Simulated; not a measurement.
# What MP2 and CCSD(T) cost for C2H4F2OSi

C2H4F2OSi (SMILES C=CO[SiH](F)F) has 10 atoms, and is taken here as neutral and with spin multiplicity 3, which need not be its ground state. A run at the CCSD(T)/def2-SVP level (108 basis functions) finished in 52 s, on 2 threads of an Intel Xeon at 2.7 GHz. Every run below took under a minute.

Neighbour distances include: Si–F 1.61 Å, Si–O 1.64 Å, C–O 1.38 Å, C–C 1.45 Å. Single points, run with an electronic-structure code. Settings: unrestricted. Each one ran with 2 threads of an Intel Xeon at 2.7 GHz.
- MP2 (def2-TZVPP, 253 functions; 10 frozen orbitals): 15 s; energy −642.12470 hartree, correlation energy −1.12577 hartree
- CCSD(T) (def2-SVP, 108 functions; 10 frozen orbitals): 52 s; energy −641.37193 hartree, correlation energy −0.92851 hartree

No cost ratio is given, since the runs differ in settings.

The CCSD(T)/def2-SVP run was launched with `dft run input.yaml --threads 2 --pin off --max-ram 4350MiB --events-out events.jsonl --progress --plain --runs-dir runs`.

Each time is the wall time of a single run on a host shared with other jobs, which makes it rough. The program was a development build of December 2026, and later builds may differ in speed. Unless noted, its times include a search for a lower state from other starts. The results hold for the settings shown, and need not be converged.
